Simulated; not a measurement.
# C4H2Be: results and run times by method

C4H2Be has 7 atoms, and is taken here as neutral and with spin multiplicity 1. A run at the CCSD(T)/def2-TZVPP level (171 basis functions) needed 15 s, on 4 threads of an Arm Neoverse V2, building on an earlier run. Every run below took under a minute.

Neighbour distances: C–C 1.23 Å, Be–C 1.63 Å, C–H 1.08 Å. Single points, computed with an electronic-structure code. Settings: no search from other starts. Each run used 4 threads of an Arm Neoverse V2.

| Method | Basis | Energy (hartree) | Correlation energy (hartree) | HOMO–LUMO gap (eV) | Wall time | Notes |
| --- | --- | --- | --- | --- | --- | --- |
| LDA | def2-TZVP (155 functions) | −166.67106 | – | 4.66 | 0.45 s | started from an earlier run |
| PBE-D4 | def2-TZVP (155 functions) | −168.08799 | – | 4.72 | 0.70 s | started from an earlier run |
| B97M-V | def2-TZVP (155 functions) | −168.35286 | – | 5.14 | 2.7 s | started from an earlier run |
| r²SCAN-D4 | def2-TZVP (155 functions) | −168.21571 | – | 5.20 | 1.4 s | started from an earlier run |
| HF | 6-31G (49 functions) | −167.13261 | – | 12.66 | 0.15 s |  |
| PBE0-D4 | def2-TZVP (155 functions) | −168.09842 | – | 6.73 | 0.85 s | started from an earlier run |
| ωB97M-V | def2-TZVP (155 functions) | −168.26174 | – | 10.84 | 2.8 s | started from an earlier run |
| ωB97X-V | def2-TZVP (155 functions) | −168.26695 | – | 11.13 | 2.5 s | started from an earlier run |
| PBE-QIDH | def2-TZVP (155 functions) | −168.07138 | – | – | 1.2 s | 4 frozen orbitals; started from an earlier run |
| MP2 | def2-TZVP (155 functions) | −167.89534 | −0.65444 | – | 0.55 s | 4 frozen orbitals; started from an earlier run |
| RPA@PBE | def2-TZVP (155 functions) | −168.26137 | −1.05704 | – | 1.4 s | 4 frozen orbitals; started from an earlier run |
| CCSD(T) | def2-TZVPP (171 functions) | −167.95731 | −0.71569 | – | 15 s | 4 frozen orbitals; started from an earlier run |

No ratio to PBE-D4/def2-TZVP is drawn for the higher levels, because of different settings or a start from an earlier run.

The CCSD(T)/def2-TZVPP run was launched with `dft run in.yaml --threads 4 --pin off --events-out ev --progress --plain --max-ram 3916MiB`.

Times are wall-clock times, each measured once on a host shared with other jobs, which makes it rough. The program was a development build of December 2026, and later builds may differ in speed. Results belong to these settings; their convergence is not shown here.
